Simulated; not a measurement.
Timings for BSi63C64: PBE and HSE06

The system is a supercell of composition BSi63C64 with a charge of −1 per cell. A relaxation of the atoms at the HSE06 level (128 atoms, 1×1×1 k mesh) took 2.1 min, on 8 threads of an AMD EPYC 9R45 (Zen 5). Every run below took under five minutes.

Starting cell: 128 atoms, edges of 12.316, 12.316 and 10.082 Å, angles of 90°, 90° and 120°, 10.35 Å³ per atom. Relaxation of the atoms, computed with an electronic-structure code. Further output: field gradients. Settings: plane waves to 450 eV with PAW (an earlier set); a 1×1×1 k mesh; no spin polarisation. HSE06 took 2.1 min on 8 threads of an AMD EPYC 9R45 (Zen 5). Result: gap 3.06 eV.

Starting cell: 128 atoms, edges of 12.316, 12.316 and 10.082 Å, angles of 90°, 90° and 120°, 10.35 Å³ per atom. Its atoms' positions may differ from those above. Relaxation of the atoms, computed with an electronic-structure code. Further output: field gradients. Settings: plane waves to 450 eV with PAW (an earlier set); a 1×1×1 k mesh; no spin polarisation. PBE took 16 s on 8 threads of an AMD EPYC 9R45 (Zen 5). Result: gap 2.12 eV.

The HSE06 run was launched with:
    dft run input.yaml --threads 8 --pin off --max-ram 22528MiB --backend cpu --events-out ev --progress --plain --runs-dir out

Each time is the wall time of a single run on a host shared with other jobs, which makes it rough. The program was a development build of December 2026, and later builds may differ in speed. Gaps lie between the cell's highest filled and lowest empty level on the k mesh. The results hold for the settings shown, and need not be converged.
